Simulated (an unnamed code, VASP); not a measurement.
# The cost of calculations on Mg4

The system is a supercell of composition Mg4. A relaxation of the atoms and part of the cell at the r²SCAN level (4 atoms, 18×18×8 k mesh) took 34 s in the unnamed code, on 4 threads of an Intel Xeon Platinum 8175M (Skylake).

Starting cell: 4 atoms, edges of 3.180, 3.180 and 10.319 Å, angles of 90°, 90° and 120°, 22.59 Å³ per atom. Relaxation of the atoms and part of the cell, run with the unnamed code. Settings: plane waves to 500 eV with PAW (an earlier set); an 18×18×8 k mesh; no spin polarisation. r²SCAN took 34 s on 4 threads of an Intel Xeon Platinum 8175M (Skylake). Result: relaxed volume 22.52 Å³/atom, no gap.

Another structure of this composition: 4 atoms, edges of 3.196, 3.196 and 10.348 Å, angles of 90°, 90° and 120°, 22.88 Å³ per atom. Single point with forces and stress, run with VASP 6.6.1. Settings: plane waves to 520 eV with PAW (Mg); an 18×18×8 k mesh; no spin polarisation; PBE. Result: no gap, pressure 0.0 GPa.

The r²SCAN run was launched with `dft run input.yaml --threads 4 --pin off --max-ram 10240MiB --backend cpu --events-out ev --progress --plain --runs-dir out`.

Each time is the wall time of a single run on a host shared with other jobs, which makes it rough. The unnamed code was a development build of December 2026, and later builds may differ in speed. The results hold for the settings shown, and need not be converged.
